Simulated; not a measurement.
# The cost of calculations on C42H34Si2

C42H34Si2 has 78 atoms, and is taken here with a charge of −1 and with spin multiplicity 2. A run at the PBE0-D4/def2-TZVP level (1580 basis functions) needed 46 s, on one NVIDIA H100 GPU and 5 threads of an AMD EPYC 7R13 (Zen 3). Every run below took under a minute.

Neighbour distances: Si–C 1.85 to 1.89 Å, C–C 1.23 to 1.42 Å, C–H 1.10 to 1.11 Å. Single points, run with an electronic-structure code. Settings: def2-TZVP (1580 functions); unrestricted; no search from other starts; density fitting. Each run used one NVIDIA H100 GPU and 5 threads of an AMD EPYC 7R13 (Zen 3).
- PBE-D4 (started from an earlier run): 29 s; energy −2198.08501 hartree
- PBE0-D4: 46 s; energy −2198.24130 hartree

No ratio is drawn from the two times, since the runs differ in settings.

The PBE0-D4 run was launched with `dft run in.yaml --threads 5 --pin off --events-out ev --progress --plain --max-ram 66560MiB --backend cuda --devices 0, --max-vram 37GiB`.

Each time is the wall time of a single run on a host shared with other jobs, which makes it rough. Other jobs may have used the GPU too. The program was a development build of December 2026, and later builds may differ in speed. The results hold for the settings shown, and need not be converged.
